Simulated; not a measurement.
BaIn2Te4: results and run times by method

The system is a crystal of composition BaIn2Te4. A relaxation of cell and atoms at the r²SCAN+rVV10 level (7 atoms, 6×6×6 k mesh) needed 3.1 min, on 2 threads of an AMD EPYC 7R13 (Zen 3).

Starting cell: 7 atoms, space group I-42m, edges of 9.019 Å, angles of 139.5°, 139.5° and 58.6°, 43.81 Å³ per atom. Relaxation of cell and atoms, computed with an electronic-structure code. Settings: plane waves to 500 eV with PAW; a 6×6×6 k mesh; no spin polarisation. r²SCAN+rVV10 took 3.1 min on 2 threads of an AMD EPYC 7R13 (Zen 3). Result: relaxed volume 44.43 Å³/atom, gap 0.92 eV.

Starting cell: 7 atoms, space group I-42m, edges of 8.100 Å, angles of 133.7°, 133.7° and 67.5°, 38.97 Å³ per atom. Relaxation of cell and atoms, computed with an electronic-structure code. Settings: plane waves to 420 eV with PAW; a 6×6×6 k mesh; no spin polarisation. PBEsol took 3.5 min on 2 threads of an AMD EPYC 7R13 (Zen 3). Result: relaxed volume 43.81 Å³/atom, gap 0.59 eV.

The r²SCAN+rVV10 run was launched with:
    dft run input.yaml --threads 2 --pin off --max-ram 29491MiB --backend cpu --events-out ev --progress --plain --runs-dir out

Times are wall-clock times, each measured once on a shared host, where other jobs can slow it. The times of the program are those of a development build of December 2026. Gaps are read on the k mesh, which can miss the band edges. The results hold for the settings shown, and need not be converged.
